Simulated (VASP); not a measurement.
# Timings for PdNiO4: revPBE and r²SCAN

The system is a supercell of composition PdNiO4 with a charge of −2 per cell. A run at the r²SCAN level (6 atoms, 5×5×4 shifted k mesh) finished in 18 min in VASP, with 1 MPI rank on an Intel Xeon Platinum 8259CL (Cascade Lake).

Cell: 6 atoms, edges of 3.699, 3.673 and 5.221 Å, angles of 89.8°, 89.8° and 89.6°, 11.82 Å³ per atom. Single points with forces, stress, populations and fields on a grid, computed with VASP 6.6.1. Settings: plane waves to 520 eV with PAW (Ni, O, Pd); a 5×5×4 shifted k mesh; spin-polarised.
- revPBE: 3.3 min with 1 MPI rank on an Intel Xeon 6975P-C (Granite Rapids); no gap, largest force 0.449 eV/Å, net moment 2.90 μB
- r²SCAN: 18 min with 1 MPI rank on an Intel Xeon Platinum 8259CL (Cascade Lake); no gap, largest force 0.473 eV/Å, net moment 3.76 μB

No cost ratio is given, since the runs differ in hardware and settings. The time of r²SCAN includes a first step with PBE, which took 5.2 min.

Each step of the r²SCAN run was launched with `mpirun -np 1 vasp_std > vasp.out`.

Each time is the wall time of a single run on a host shared with other jobs, which makes it rough. The results hold for the settings shown, and need not be converged.
